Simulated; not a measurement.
What r²SCAN and PBE0 cost for SiNHSO

SiNHSO (SMILES O=[Si]1NS1) has 5 atoms, and is taken here as neutral and with spin multiplicity 3, which need not be its ground state. A run at the PBE0/def2-TZVPD level (175 basis functions) took 16 s, on 1 thread of an Arm Neoverse V1. Every run below took under a minute.

Neighbour distances include: Si–S 2.06 Å, N–S 1.97 Å, Si–O 1.52 Å, Si–N 1.71 Å. Single point, computed with an electronic-structure code. Settings: def2-TZVPD (175 functions); unrestricted. PBE0 took 16 s on 1 thread of an Arm Neoverse V1. Result: energy −817.84704 hartree.

Another geometry was used too. Neighbour distances include: Si–S 2.11 Å, N–S 1.88 Å, Si–O 1.50 Å, Si–N 1.70 Å. Single point, run with an electronic-structure code. Settings: def2-SVP (69 functions); unrestricted; no search from other starts. r²SCAN-D4 took 3.9 s on 1 thread of an Arm Neoverse V1. Result: energy −817.72050 hartree.

The PBE0/def2-TZVPD run was launched with:
    dft run input.yaml --threads 1 --pin off --max-ram 2610MiB --events-out events.jsonl --progress --plain --runs-dir runs

Times are wall-clock times, each measured once on a shared host, where other jobs can slow it. The program was a development build of December 2026, and later builds may differ in speed. Unless noted, its times include a search for a lower state from other starts. Results belong to these settings; their convergence is not shown here.
